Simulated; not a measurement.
How long does CCSD(T) take for CH2OSeSi?

CH2OSeSi (SMILES O=[SiH2].[C][Se]) has 6 atoms, and is taken here as neutral and with spin multiplicity 1. A run at the CCSD(T)/6-31G* level (88 basis functions) took 9.9 s, on 1 thread of an Intel Xeon at 2.7 GHz. Every run below took under a minute.

Neighbour distances: C–Se 1.65 Å, Si–O 1.51 Å, Si–H 1.45 to 1.46 Å. No bond of normal length joins CSe and SiH2O, which come within 2.82 Å. Single points, computed with an electronic-structure code. Settings: 6-31G* (88 functions). Hardware for each run: 1 thread of an Intel Xeon at 2.7 GHz.

Method        Energy (hartree)  Correlation energy (hartree)  Wall time  Notes
PBE           −2804.50504       –                             2.2 s
SVWN5         −2799.67573       –                             1.4 s
B97M-V        −2804.59620       –                             5.4 s
r²SCAN+rVV10  −2804.92979       –                             5.1 s
HF            −2802.22203       –                             2.7 s
B3LYP-D4      −2805.20294       –                             3.3 s
r²SCAN50      −2804.96038       –                             4.8 s
ωB97M-V       −2804.94894       –                             9.0 s
B2PLYP        −2804.53111       –                             5.1 s      16 frozen orbitals
MP2           −2802.88399       −0.66196                      3.9 s      16 frozen orbitals
RPA@PBE       −2803.15933       −0.99189                      6.3 s      16 frozen orbitals
CCSD(T)       −2802.91822       −0.69619                      9.9 s      16 frozen orbitals

At the same numerical settings on the same kind of machine, r²SCAN+rVV10 took about 2.3 times as long as PBE, ωB97M-V about 4.1 times and B2PLYP about 2.3 times. No ratio to PBE is drawn for MP2, RPA@PBE or CCSD(T), because of different settings or searches for a lower state. MP2 gives 95 % of the correlation energy of CCSD(T).

The CCSD(T) run was launched with:
    dft run input.yaml --threads 1 --pin off --max-ram 2610MiB --events-out events.jsonl --progress --plain --runs-dir runs

Each time is the wall time of a single run on a shared host, where other jobs can slow it. The program was a development build of December 2026, and later builds may differ in speed. Unless noted, its times include a search for a lower state from other starts. The results hold for the settings shown, and need not be converged.
